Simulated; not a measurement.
# Timings for C6H3O5STc: PBE, PBE0 and more

C6H3O5STc has 16 atoms, and is taken here with a charge of −1 and with spin multiplicity 2. A run at the PBE0-D4/def2-TZVP level (436 basis functions) needed 48 s, on 6 threads of an Intel Xeon at 2.7 GHz.

Neighbour distances include: Tc–S 2.53 Å, Tc–C 1.94 to 2.00 Å, C–S 1.82 Å, C–O 1.14 to 1.15 Å. Single points, run with an electronic-structure code. Settings: def2-TZVP (436 functions); unrestricted; no search from other starts; core potential. Each one ran with 6 threads of an Intel Xeon at 2.7 GHz.

| Method | Energy (hartree) | Wall time | Notes |
| --- | --- | --- | --- |
| PBE-D4 | −1085.29375 | 16 s | started from an earlier run |
| r²SCAN-D4 | −1085.77235 | 27 s | started from an earlier run |
| PBE0-D4 | −1085.23016 | 48 s |  |

No ratio to PBE-D4 is drawn for r²SCAN-D4 or PBE0-D4, because of different settings or a start from an earlier run. The highest filled level lies above zero in at least one run, where the extra charge is then held only by the finite basis.

The PBE0-D4 run was launched with `dft run in.yaml --threads 6 --pin off --events-out ev --progress --plain --max-ram 7833MiB`.

Times are wall-clock times, each measured once on a host shared with other jobs, which makes it rough. The program was a development build of December 2026, and later builds may differ in speed. Results belong to these settings; their convergence is not shown here.
